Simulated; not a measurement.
# Timings for CH4Al2O: PBE, CCSD(T) and more

CH4Al2O has 8 atoms, and is taken here as neutral and with spin multiplicity 1. A run at the CCSD(T)/def2-TZVPP level (202 basis functions) finished in 50 s, on 2 threads of an Arm Neoverse V2. Every run below took under a minute.

Neighbour distances include: Al–Al 2.50 Å, Al–O 1.69 Å, Al–C 1.83 to 1.84 Å, Al–H 1.58 to 1.78 Å. Single points, run with an electronic-structure code. Settings: def2-TZVPP (202 functions). Each one ran with 2 threads of an Arm Neoverse V2.
- PBE-D4: 2.3 s; energy −600.26460 hartree
- r²SCAN-D4: 5.5 s; energy −600.55728 hartree
- B3LYP-D4: 2.9 s; energy −600.72571 hartree
- PBE0-D4: 3.2 s; energy −600.31206 hartree, HOMO–LUMO gap 5.27 eV
- ωB97M-V: 11 s; energy −600.59158 hartree
- CCSD(T) (12 frozen orbitals): 50 s; energy −599.58029 hartree, correlation energy −0.61898 hartree

At the same numerical settings on the same kind of machine, r²SCAN-D4 took about 2.4 times as long as PBE-D4, ωB97M-V about 4.6 times and CCSD(T) about 22 times.

The CCSD(T) run was launched with `dft run in.yaml --threads 2 --pin off --events-out ev --progress --plain --max-ram 4352MiB`.

Each time is the wall time of a single run on a shared host, where other jobs can slow it. The program was a development build of December 2026, and later builds may differ in speed. Unless noted, its times include a search for a lower state from other starts. Results belong to these settings; their convergence is not shown here.
